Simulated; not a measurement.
Timings for Mg32Ge3Si13: PBEsol and r²SCAN

The system is a periodic cell of composition Mg32Ge3Si13. A run at the r²SCAN level (96 atoms, 1×1×1 shifted k mesh) took 15 s, on one NVIDIA H100 GPU and 11 threads of an AMD EPYC 7R13 (Zen 3). Every run below took under a minute.

Cell: 96 atoms, space group Cm, edges of 12.663 Å, angles of 90°, 21.15 Å³ per atom. Single point with forces, populations, fields on a grid and analysis of states, computed with an electronic-structure code. Settings: plane waves to 500 eV with PAW; a 1×1×1 shifted k mesh; no spin polarisation; symmetry off. r²SCAN took 15 s on one NVIDIA H100 GPU and 11 threads of an AMD EPYC 7R13 (Zen 3). Result: gap 0.93 eV, largest force 0.024 eV/Å.

Starting cell: 96 atoms, space group P1, edges of 12.664 Å, angles of 90°, 21.16 Å³ per atom. Relaxation of the atoms and part of the cell, run with an electronic-structure code. Further output: populations. Settings: plane waves to 420 eV with PAW; a 1×1×1 shifted k mesh; no spin polarisation; symmetry off. PBEsol took 26 s on one NVIDIA H100 GPU and 11 threads of an AMD EPYC 7R13 (Zen 3). Result: relaxed volume 21.15 Å³/atom, gap 0.55 eV.

A busy host probably lengthened the run of PBEsol.

The r²SCAN run was launched with:
    dft run in.yaml --threads 11 --pin off --max-ram 161500MiB --runs-dir r --events-out ev --progress --plain --backend cuda --devices 0, --max-vram 75GiB

Each time is the wall time of a single run on a shared host, where other jobs can slow it. Other jobs may have used the GPU too. The program was a development build of December 2026, and later builds may differ in speed. Gaps are read on the k mesh, which can miss the band edges. The results hold for the settings shown, and need not be converged.
